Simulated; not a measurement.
# The cost of calculations on PtPd

The system is a crystal of composition PtPd. A run at the r²SCAN level (2 atoms, 24×24×12 k mesh) took 58 s, on 1 thread of an Intel Xeon 6975P-C (Granite Rapids).

Cell: 2 atoms, space group P-6m2, edges of 2.760, 2.760 and 4.703 Å, angles of 90°, 90° and 120°, 15.52 Å³ per atom. Single points with forces, stress, bands on a path, DOS, Bader charges and populations, run with an electronic-structure code. Settings: a 24×24×12 k mesh; no spin polarisation. Hardware for each run: 1 thread of an Intel Xeon 6975P-C (Granite Rapids).

| Method | Basis | Gap (eV) | Pressure (GPa) | Wall time | Notes |
| --- | --- | --- | --- | --- | --- |
| LDA | PAW, 420 eV | none | −14.9 | 33 s | also fields on a grid |
| PBE | PAW, 420 eV | none | 0.0 | 32 s | also fields on a grid |
| r²SCAN | PAW, 500 eV | none | −5.1 | 58 s |  |

No ratio to PBE is drawn for r²SCAN, since the runs differ in settings.

The r²SCAN run was launched with `dft run input.yaml --threads 1 --pin off --max-ram 2560MiB --backend cpu --events-out ev --progress --plain --runs-dir out`.

Each time is the wall time of a single run on a shared host, where other jobs can slow it. The program was a development build of December 2026, and later builds may differ in speed. Results belong to these settings; their convergence is not shown here.
